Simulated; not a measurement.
# What PBE and r²SCAN cost for Ru16CO

The system is a slab of composition Ru16CO. A run at the r²SCAN level (18 atoms, 6×6×1 k mesh) took 5.1 s, on one NVIDIA H100 GPU and 2 threads of an AMD EPYC 7R13 (Zen 3). Every run below took under ten seconds.

Cell: 18 atoms, edges of 5.400, 5.400 and 22.915 Å, angles of 90°, 90° and 60°. Single points with forces, computed with an electronic-structure code. Settings: a 6×6×1 k mesh; no spin polarisation. Each one ran with one NVIDIA H100 GPU and 2 threads of an AMD EPYC 7R13 (Zen 3).
- PBE (plane waves to 420 eV with PAW): 5.6 s; no gap, largest force 0.723 eV/Å
- revPBE-D3(BJ) (plane waves to 420 eV with PAW): 3.4 s; no gap, largest force 0.729 eV/Å
- r²SCAN (plane waves to 500 eV with PAW): 5.1 s; no gap, largest force 0.877 eV/Å

No ratio to PBE is drawn for r²SCAN, since the runs differ in settings. The forces show that the atoms are well away from equilibrium.

Each time is the wall time of a single run on a host shared with other jobs, which makes it rough. Other jobs may have used the GPU too. The program was a development build of December 2026, and later builds may differ in speed. The results hold for the settings shown, and need not be converged.
